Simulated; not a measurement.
# The cost of calculations on CHAlBBrCl

CHAlBBrCl (SMILES [Cl][AlH][C][B]Br) has 6 atoms, and is taken here as neutral and with spin multiplicity 2. A run at the r²SCAN-D4/def2-SVP level (101 basis functions) took 3.9 s, on 2 threads of an Intel Xeon at 2.7 GHz. Every run below took under ten seconds.

Neighbour distances include: B–Br 1.82 Å, Al–Cl 2.02 Å, Al–C 1.93 Å, B–C 1.37 Å. Single points, run with an electronic-structure code. Settings: unrestricted. Each one ran with 2 threads of an Intel Xeon at 2.7 GHz.

| Method | Basis | Energy (hartree) | Wall time | Notes |
| --- | --- | --- | --- | --- |
| r²SCAN-D4 | def2-SVP (101 functions) | −3339.66579 | 3.9 s | no search from other starts |
| HF | STO-3G (47 functions) | −3300.65527 | 2.2 s |  |

No ratio is drawn from the two times, since the runs differ in settings. ⟨S²⟩ of the unrestricted determinant reaches 0.90, against 0.75 for a pure spin state.

The r²SCAN-D4/def2-SVP run was launched with `dft run input.yaml --threads 2 --pin off --max-ram 4350MiB --events-out events.jsonl --progress --plain --runs-dir runs`.

Each time is the wall time of a single run on a shared host, where other jobs can slow it. The program was a development build of December 2026, and later builds may differ in speed. Unless noted, its times include a search for a lower state from other starts. The results hold for the settings shown, and need not be converged.
